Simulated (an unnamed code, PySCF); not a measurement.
# C3H10OSeSi: results and run times by method

C3H10OSeSi (SMILES CC(C)O[SiH2][SeH]) has 16 atoms, and is taken here as neutral and with spin multiplicity 1. A run at the CCSD(T)/def2-SVP level (156 basis functions) took 43 s in the unnamed code, on 4 threads of an Arm Neoverse V1.

Neighbour distances include: Si–Se 2.29 Å, Si–O 1.66 Å, C–O 1.42 Å, C–C 1.51 to 1.52 Å. Single points, computed with the unnamed code. Each run used 4 threads of an Arm Neoverse V1.

| Method | Basis | Energy (hartree) | Correlation energy (hartree) | Wall time | Notes |
| --- | --- | --- | --- | --- | --- |
| MP2 | def2-TZVPP (354 functions) | −2884.39150 | −1.16265 | 11 s | 18 frozen orbitals |
| CCSD(T) | def2-SVP (156 functions) | −2883.64893 | −1.04679 | 43 s | 18 frozen orbitals |

No cost ratio is given, since the runs differ in settings.

Another geometry was used too. Neighbour distances include: Si–Se 2.30 Å, Si–O 1.60 Å, C–O 1.41 Å, C–C 1.52 Å. TDDFT calculation with polarisability, computed with PySCF 2.14.0 (with in-house routines). Settings: def2-SVPD (228 functions); density fitting; PBE0 (6 singlets and 2 triplets). Result: lowest singlet excitation 5.39 eV, HOMO–LUMO gap 6.88 eV.

Neighbour distances include: Si–Se 2.30 Å, Si–O 1.60 Å, C–O 1.41 Å, C–C 1.52 Å. Single point, run with the unnamed code. Settings: def2-SVP (156 functions); no search from other starts. r²SCAN-D4 took 2.0 s on 4 threads of an Arm Neoverse V1. Result: energy −2885.99347 hartree.

The CCSD(T)/def2-SVP run was launched with `dft run input.yaml --threads 4 --pin off --max-ram 7830MiB --events-out events.jsonl --progress --plain --runs-dir runs`.

Times are wall-clock times, each measured once on a shared host, where other jobs can slow it. The times of the unnamed code are those of a development build of December 2026. Unless noted, its times include a search for a lower state from other starts. The results hold for the settings shown, and need not be converged.
